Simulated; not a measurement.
BGeH2O: results and run times by method

BGeH2O (SMILES B[O+]=[Ge]) has 5 atoms, and is taken here with a charge of +1 and with spin multiplicity 1. A run at the CCSD(T)/def2-TZVPP level (138 basis functions) took 5.7 s, on 2 threads of an Intel Xeon 6975P-C (Granite Rapids). Every run below took under ten seconds.

Neighbour distances: Ge–O 1.68 Å, B–O 1.40 Å, B–H 1.19 Å. Single points, computed with an electronic-structure code. Each one ran with 2 threads of an Intel Xeon 6975P-C (Granite Rapids).

Method   Basis                       Energy (hartree)  Correlation energy (hartree)  HOMO–LUMO gap (eV)  Wall time  Notes
PBE0     def2-TZVPD (149 functions)  −2177.68775       –                             5.09                1.4 s      also forces
CCSD(T)  def2-TZVPP (138 functions)  −2176.47380       −0.56182                      –                   5.7 s      11 frozen orbitals

No cost ratio is given, since the runs differ in settings.

Another geometry was used too. Neighbour distances: Ge–O 1.64 Å, B–O 1.38 Å, B–H 1.17 Å. Single point, computed with an electronic-structure code. Settings: def2-SVP (70 functions); no search from other starts. r²SCAN-D4 took 0.46 s on 2 threads of an Intel Xeon 6975P-C (Granite Rapids). Result: energy −2177.61836 hartree, HOMO–LUMO gap 3.47 eV.

The CCSD(T)/def2-TZVPP run was launched with:
    dft run input.yaml --threads 2 --pin off --max-ram 4350MiB --events-out events.jsonl --progress --plain --runs-dir runs

Each time is the wall time of a single run on a shared host, where other jobs can slow it. The program was a development build of December 2026, and later builds may differ in speed. Unless noted, its times include a search for a lower state from other starts. Results belong to these settings; their convergence is not shown here.
